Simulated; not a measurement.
# C4H2Br2O at 3 levels of theory: results, times and hardware

C4H2Br2O (SMILES Brc1coc(Br)c1) has 9 atoms, and is taken here as neutral and with spin multiplicity 1. A run at the CCSD(T)/def2-SVP level (144 basis functions) finished in 46 s, on 2 threads of an Intel Xeon Platinum 8488C (Sapphire Rapids). Every run below took under a minute.

Neighbour distances: C–Br 1.85 to 1.87 Å, C–O 1.35 to 1.36 Å, C–C 1.37 to 1.43 Å, C–H 1.09 Å. Single points, computed with an electronic-structure code. Each one ran with 2 threads of an Intel Xeon Platinum 8488C (Sapphire Rapids).

| Method | Basis | Energy (hartree) | Correlation energy (hartree) | Wall time | Notes |
| --- | --- | --- | --- | --- | --- |
| MP2 | def2-TZVPP (279 functions) | −5373.77585 | −1.40991 | 14 s | 23 frozen orbitals |
| CCSD(T) | def2-SVP (144 functions) | −5372.69097 | −1.21847 | 46 s | 23 frozen orbitals |

No cost ratio is given, since the runs differ in settings.

Another geometry was used too. Neighbour distances: C–Br 1.86 to 1.87 Å, C–O 1.34 Å, C–C 1.36 to 1.42 Å, C–H 1.07 Å. Single point, computed with an electronic-structure code. Settings: def2-SVP (144 functions); no search from other starts. r²SCAN-D4 took 2.4 s on 2 threads of an Intel Xeon Platinum 8488C (Sapphire Rapids). Result: energy −5376.19612 hartree, HOMO–LUMO gap 4.80 eV.

The CCSD(T)/def2-SVP run was launched with `dft run input.yaml --threads 2 --pin off --max-ram 5220MiB --events-out events.jsonl --progress --plain --runs-dir runs`.

Times are wall-clock times, each measured once on a shared host, where other jobs can slow it. The times of the program are those of a development build of December 2026. Unless noted, its times include a search for a lower state from other starts. The results hold for the settings shown, and need not be converged.
